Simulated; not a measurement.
# What PBE and CCSD(T) cost for Ag3H3

Ag3H3 has 6 atoms, and is taken here with a charge of +1 and with spin multiplicity 2. A run at the CCSD(T)/def2-SVP level (108 basis functions) took 2.2 min, on 4 threads of an Arm Neoverse V2, building on an earlier run. Every run below took under five minutes.

Neighbour distances: Ag–Ag 2.74 to 2.87 Å, Ag–H 1.73 to 1.92 Å. Single points, computed with an electronic-structure code. Settings: unrestricted; no search from other starts; core potential; started from an earlier run. Each one ran with 4 threads of an Arm Neoverse V2.
- LDA (def2-TZVP, 138 functions): 1.2 s; energy −441.69924 hartree
- PBE-D4 (def2-TZVP, 138 functions; also forces): 2.9 s; energy −442.53515 hartree
- r²SCAN-D4 (def2-TZVP, 138 functions): 6.0 s; energy −442.64843 hartree
- CAM-B3LYP-D4 (def2-TZVP, 138 functions): 4.3 s; energy −442.39178 hartree
- PBE0-D4 (def2-TZVP, 138 functions): 3.4 s; energy −442.47856 hartree
- CCSD(T) (def2-SVP, 108 functions; no frozen orbitals): 2.2 min; energy −440.78027 hartree, correlation energy −1.06379 hartree

No ratio to PBE-D4/def2-TZVP is drawn for the higher levels, since the runs differ in settings.

The CCSD(T)/def2-SVP run was launched with `dft run in.yaml --threads 4 --pin off --events-out ev --progress --plain --max-ram 3916MiB`.

Each time is the wall time of a single run on a host shared with other jobs, which makes it rough. The program was a development build of December 2026, and later builds may differ in speed. The results hold for the settings shown, and need not be converged.
